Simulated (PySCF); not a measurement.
# C5H6N: results and run times by method

C5H6N (SMILES [CH-]=NC1=CCC1) has 12 atoms, and is taken here with a charge of −1 and with spin multiplicity 1. An NMR calculation at the PBE0/pcSseg-1 level (132 basis functions) took 14 s in PySCF, on 1 thread of an Arm Neoverse N1. Every run below took under a minute.

Neighbour distances: C–N 1.30 to 1.33 Å, C–C 1.38 to 1.56 Å, C–H 1.09 to 1.15 Å. NMR calculation, computed with PySCF 2.14.0 (with in-house routines). Settings: pcSseg-1 (132 functions); density fitting. PBE0 took 14 s on 1 thread of an Arm Neoverse N1. Result: mean C shielding 58.0 ppm, mean H shielding 26.91 ppm, HOMO–LUMO gap 4.28 eV.

The geometry is the same as above. Single point, run with PySCF 2.14.0 (with in-house routines). Settings: ma-def2-SVP (138 functions); density fitting. ωB97X-D3(BJ) took 9.1 s on 1 thread of an Arm Neoverse N1. Result: energy −248.71546 hartree, HOMO–LUMO gap 6.61 eV.

Times are wall-clock times, each measured once on a shared host, where other jobs can slow it. Results belong to these settings; their convergence is not shown here.
